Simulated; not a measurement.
# How long does HSE06 take for B16AsP15?

The system is a supercell of composition B16AsP15 with a charge of −1 per cell. A run at the HSE06 level (32 atoms, 1×1×1 shifted k mesh) finished in 29 s, on 8 threads of an Intel Xeon Platinum 8559C (Emerald Rapids), building on an earlier run. Every run below took under a minute.

Cell: 32 atoms, edges of 7.878 Å, angles of 109.5°, 11.76 Å³ per atom. Single points with forces, computed with an electronic-structure code. Settings: a 1×1×1 shifted k mesh; spin-polarised; total moment held. Hardware for each run: 8 threads of an Intel Xeon Platinum 8559C (Emerald Rapids).
- LDA (plane waves to 420 eV with PAW (an earlier set)): 3.0 s; gap 0.05 eV, largest force 0.080 eV/Å, net moment 1.00 μB
- PBE (plane waves to 550 eV with PAW (an earlier set)): 5.2 s; gap 0.11 eV, largest force 0.023 eV/Å, net moment 1.00 μB
- r²SCAN (plane waves to 500 eV with PAW (an earlier set)): 6.7 s; gap 0.15 eV, largest force 0.062 eV/Å, net moment 1.00 μB
- HSE06 (plane waves to 420 eV with PAW (an earlier set); started from an earlier run; also populations, field gradients and analysis of states): 29 s; largest force 0.071 eV/Å

No ratio to PBE is drawn for r²SCAN or HSE06, since the runs differ in settings. At one k point in this cell, the results of HSE06 may be off.

The HSE06 run was launched with `dft run input.yaml --threads 8 --pin off --max-ram 19783MiB --backend cpu --events-out ev --progress --plain --runs-dir out`.

Each time is the wall time of a single run on a shared host, where other jobs can slow it. The times of the program are those of a development build of December 2026. With spin, its times can include a search for a lower state. Gaps lie between the cell's highest filled and lowest empty level on the k mesh. The 1×1×1 mesh is coarse, and a denser one would cost more. Results belong to these settings; their convergence is not shown here.
